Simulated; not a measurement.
# How long does r²SCAN take for CH4F2NSi?

CH4F2NSi (SMILES [NH3+]C=[Si](F)F) has 9 atoms, and is taken here with a charge of +1 and with spin multiplicity 1. A run at the r²SCAN-D4/def2-SVP level (94 basis functions) finished in 1.7 s, on 1 thread of an Intel Xeon Platinum 8488C (Sapphire Rapids). Every run below took under ten seconds.

Neighbour distances include: Si–F 1.56 to 1.57 Å, Si–C 1.76 Å, C–N 1.48 Å, N–H 1.03 Å. Single points, computed with an electronic-structure code. Each one ran with 1 thread of an Intel Xeon Platinum 8488C (Sapphire Rapids).
- r²SCAN-D4 (def2-SVP, 94 functions; no search from other starts): 1.7 s; energy −583.74075 hartree, HOMO–LUMO gap 4.57 eV
- HF (STO-3G, 33 functions): 0.30 s; energy −574.92088 hartree

No ratio is drawn from the two times, since the runs differ in settings.

The r²SCAN-D4/def2-SVP run was launched with `dft run input.yaml --threads 1 --pin off --max-ram 2610MiB --events-out events.jsonl --progress --plain --runs-dir runs`.

Each time is the wall time of a single run on a shared host, where other jobs can slow it. The times of the program are those of a development build of December 2026. Unless noted, its times include a search for a lower state from other starts. The results hold for the settings shown, and need not be converged.
